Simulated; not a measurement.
# How long does HSE06 take for Al16PN15?

The system is a supercell of composition Al16PN15 with a charge of −1 per cell. A run at the HSE06 level (32 atoms, 1×1×1 shifted k mesh) needed 13 s, on 8 threads of an AMD EPYC 9R45 (Zen 5), building on an earlier run.

Cell: 32 atoms, edges of 6.260, 6.260 and 10.035 Å, angles of 90°, 90° and 120°, 10.64 Å³ per atom. Single points with forces, run with an electronic-structure code. Settings: a 1×1×1 shifted k mesh; spin-polarised; total moment held. Each one ran with 8 threads of an AMD EPYC 9R45 (Zen 5).
- PBE (plane waves to 550 eV with PAW (an earlier set)): 1.8 s; gap 1.30 eV, largest force 0.008 eV/Å, net moment 1.00 μB
- r²SCAN (plane waves to 500 eV with PAW (an earlier set)): 4.5 s; gap 1.99 eV, largest force 0.078 eV/Å, net moment 1.00 μB
- HSE06 (plane waves to 420 eV with PAW (an earlier set); started from an earlier run; also populations, field gradients and analysis of states): 13 s; gap 2.42 eV, largest force 0.081 eV/Å, net moment 1.00 μB

No ratio to PBE is drawn for r²SCAN or HSE06, since the runs differ in settings.

The HSE06 run was launched with `dft run input.yaml --threads 8 --pin off --max-ram 18841MiB --backend cpu --events-out ev --progress --plain --runs-dir out`.

Each time is the wall time of a single run on a shared host, where other jobs can slow it. The program was a development build of December 2026, and later builds may differ in speed. With spin, its times can include a search for a lower state. Gaps lie between the cell's highest filled and lowest empty level on the k mesh. The 1×1×1 mesh is coarse, and a denser one would cost more. Results belong to these settings; their convergence is not shown here.
